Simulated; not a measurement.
# C2H5AlZn: results and run times by method

C2H5AlZn has 9 atoms, and is taken here as neutral and with spin multiplicity 1. A run at the r²SCAN-D4/def2-SVP level (102 basis functions) finished in 3.9 s, on 1 thread of an Arm Neoverse V1. Every run below took under ten seconds.

Neighbour distances include: Zn–Al 2.70 Å, Zn–C 2.17 Å, Al–C 2.04 Å, C–C 1.22 Å. Single points, run with an electronic-structure code. Each one ran with 1 thread of an Arm Neoverse V1.

| Method | Basis | Energy (hartree) | Wall time | Notes |
| --- | --- | --- | --- | --- |
| r²SCAN-D4 | def2-SVP (102 functions) | −2100.47544 | 3.9 s | no search from other starts |
| HF | STO-3G (42 functions) | −2073.80280 | 2.7 s |  |

No ratio is drawn from the two times, since the runs differ in settings.

The r²SCAN-D4/def2-SVP run was launched with `dft run input.yaml --threads 1 --pin off --max-ram 2610MiB --events-out events.jsonl --progress --plain --runs-dir runs`.

Each time is the wall time of a single run on a shared host, where other jobs can slow it. The times of the program are those of a development build of December 2026. Unless noted, its times include a search for a lower state from other starts. The results hold for the settings shown, and need not be converged.
